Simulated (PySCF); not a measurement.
# C6H8O: results and run times by method

C6H8O (SMILES C#CC(=C)COC) has 15 atoms, and is taken here as neutral and with spin multiplicity 1. A TDDFT calculation at the PBE0/def2-SVPD level (207 basis functions) finished in 38 s in PySCF, on 1 thread of an Intel Xeon Platinum 8488C (Sapphire Rapids). Every run below took under a minute.

Neighbour distances: C–O 1.40 to 1.41 Å, C–C 1.20 to 1.51 Å, C–H 1.05 to 1.11 Å. TDDFT calculations with polarisability, computed with PySCF 2.14.0 (with in-house routines). Settings: density fitting. Each one ran with 1 thread of an Intel Xeon Platinum 8488C (Sapphire Rapids).
- OPBE (6-31G, 79 functions; 3 singlets and 5 triplets; continuum solvent, chloroform): 8.7 s; lowest singlet excitation 4.51 eV, HOMO–LUMO gap 4.43 eV
- PBE0 (def2-SVPD, 207 functions; 6 singlets and 2 triplets): 38 s; lowest singlet excitation 5.64 eV, HOMO–LUMO gap 6.32 eV

No ratio is drawn from the two times, since the runs differ in settings.

Each time is the wall time of a single run on a shared host, where other jobs can slow it. The results hold for the settings shown, and need not be converged.
